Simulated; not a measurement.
# How long does CCSD(T) take for B2H4SO?

B2H4SO (SMILES OBBS) has 8 atoms, and is taken here as neutral and with spin multiplicity 1. A run at the CCSD(T)/def2-TZVPP level (191 basis functions) took 38 s, on 2 threads of an Arm Neoverse V2.

Neighbour distances include: B–S 1.77 Å, B–O 1.36 Å, B–B 1.69 Å, S–H 1.35 Å. Single points, computed with an electronic-structure code. Hardware for each run: 2 threads of an Arm Neoverse V2.

| Method | Basis | Energy (hartree) | Correlation energy (hartree) | HOMO–LUMO gap (eV) | Dipole (D) | Wall time | Notes |
| --- | --- | --- | --- | --- | --- | --- | --- |
| BLYP-D4 | def2-TZVPP (191 functions) | −525.60189 | – | 4.52 | – | 1.8 s |  |
| revPBE-D4 | def2-TZVPP (191 functions) | −525.53666 | – | 4.47 | – | 1.6 s |  |
| B97M-V | def2-TZVPP (191 functions) | −525.53227 | – | 5.05 | – | 8.0 s |  |
| r²SCAN-D4 | def2-TZVPP (191 functions) | −525.53315 | – | 4.99 | 0.82 | 3.9 s | also forces |
| BHLYP-D4 | def2-TZVPP (191 functions) | −525.57803 | – | 8.99 | – | 2.1 s |  |
| HSE06-D4 | def2-TZVPP (191 functions) | −525.32860 | – | 5.92 | – | 2.5 s |  |
| PBE0-D4 | def2-TZVPP (191 functions) | −525.34355 | – | 6.71 | – | 2.3 s |  |
| PBE-QIDH | def2-TZVPP (191 functions) | −525.23432 | – | – | – | 3.8 s | 8 frozen orbitals |
| MP2 | def2-QZVPP (361 functions) | −524.88930 | −0.66121 | – | – | 13 s | 8 frozen orbitals |
| RPA@PBE | def2-TZVPP (191 functions) | −525.20513 | −1.03962 | – | – | 3.4 s | 8 frozen orbitals |
| CCSD(T) | def2-TZVPP (191 functions) | −524.89250 | −0.68156 | – | – | 38 s | 8 frozen orbitals |

On like hardware and at like settings, PBE-QIDH/def2-TZVPP took about 2.1 times as long as BLYP-D4/def2-TZVPP, RPA@PBE/def2-TZVPP about 1.9 times and CCSD(T)/def2-TZVPP about 22 times. No ratio to BLYP-D4/def2-TZVPP is drawn for r²SCAN-D4/def2-TZVPP or MP2/def2-QZVPP, since the runs differ in settings.

The CCSD(T)/def2-TZVPP run was launched with `dft run in.yaml --threads 2 --pin off --events-out ev --progress --plain --max-ram 4352MiB`.

Times are wall-clock times, each measured once on a host shared with other jobs, which makes it rough. The times of the program are those of a development build of December 2026. Unless noted, its times include a search for a lower state from other starts. Results belong to these settings; their convergence is not shown here.
